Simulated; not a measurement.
# What HF and r²SCAN cost for C4H4F2N2

C4H4F2N2 (SMILES Cn1cc(F)c(F)n1) has 12 atoms, and is taken here as neutral and with spin multiplicity 1. A run at the r²SCAN-D4/def2-SVP level (132 basis functions) took 1.6 s, on 4 threads of an Arm Neoverse V1.

Neighbour distances include: C–F 1.32 to 1.34 Å, N–N 1.33 Å, C–N 1.32 to 1.44 Å, C–C 1.38 to 1.40 Å. Single points, run with an electronic-structure code. Each one ran with 4 threads of an Arm Neoverse V1.
- r²SCAN-D4 (def2-SVP, 132 functions; no search from other starts): 1.6 s; energy −463.39532 hartree
- HF (STO-3G, 44 functions): 0.18 s; energy −455.46113 hartree

No cost ratio is given, since the runs differ in settings.

The r²SCAN-D4/def2-SVP run was launched with `dft run input.yaml --threads 4 --pin off --max-ram 7830MiB --events-out events.jsonl --progress --plain --runs-dir runs`.

Each time is the wall time of a single run on a host shared with other jobs, which makes it rough. The times of the program are those of a development build of December 2026. Unless noted, its times include a search for a lower state from other starts. Results belong to these settings; their convergence is not shown here.
